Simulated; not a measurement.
# How long does r²SCAN take for Si2NH3OF2?

Si2NH3OF2 (SMILES O[SiH](F)N=[SiH]F) has 9 atoms, and is taken here as neutral and with spin multiplicity 1. A run at the r²SCAN-D4/def2-SVP level (107 basis functions) needed 2.1 s, on 2 threads of an Intel Xeon Platinum 8259CL (Cascade Lake). Every run below took under ten seconds.

Neighbour distances include: Si–F 1.60 to 1.62 Å, Si–O 1.62 Å, Si–N 1.60 to 1.71 Å, Si–H 1.44 Å. Single points, run with an electronic-structure code. Hardware for each run: 2 threads of an Intel Xeon Platinum 8259CL (Cascade Lake).

| Method | Basis | Energy (hartree) | HOMO–LUMO gap (eV) | Wall time | Notes |
| --- | --- | --- | --- | --- | --- |
| r²SCAN-D4 | def2-SVP (107 functions) | −909.97751 | 4.44 | 2.1 s | no search from other starts |
| HF | STO-3G (41 functions) | −896.60231 | – | 0.46 s |  |

No cost ratio is given, since the runs differ in settings.

The r²SCAN-D4/def2-SVP run was launched with `dft run input.yaml --threads 2 --pin off --max-ram 4350MiB --events-out events.jsonl --progress --plain --runs-dir runs`.

Times are wall-clock times, each measured once on a shared host, where other jobs can slow it. The times of the program are those of a development build of December 2026. Unless noted, its times include a search for a lower state from other starts. The results hold for the settings shown, and need not be converged.
